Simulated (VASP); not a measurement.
# What PBE and r²SCAN cost for Ru3Al3

The system is a slab of composition Ru3Al3. A run at the r²SCAN level (6 atoms, 14×10×1 k mesh) finished in 17 min in VASP, with 1 MPI rank on an AMD EPYC (Zen 5).

Cell: 6 atoms, edges of 3.004, 4.249 and 20.249 Å, angles of 90°. Single point with forces and stress, computed with VASP 6.6.1. Settings: plane waves to 520 eV with PAW (Al, Ru_pv); a 12×9×1 k mesh; no spin polarisation. PBE took 11 min with 1 MPI rank on an AMD EPYC 7R43 (Zen 3). Result: no gap, largest force 0.010 eV/Å.

Another structure of this composition: 6 atoms, edges of 2.982, 4.217 and 20.217 Å, angles of 90°. Single point with forces, stress and fields on a grid, computed with VASP 6.6.1. Settings: plane waves to 440 eV with PAW (Al, Ru_pv); a 14×10×1 k mesh; no spin polarisation. r²SCAN took 17 min with 1 MPI rank on an AMD EPYC (Zen 5). Result: no gap, largest force 0.029 eV/Å.

The time of r²SCAN includes a first step with PBE, which took 5.2 min.

Each step of the r²SCAN run was launched with `mpirun -np 1 vasp_std > vasp.out`.

Times are wall-clock times, each measured once on a shared host, where other jobs can slow it. Results belong to these settings; their convergence is not shown here.
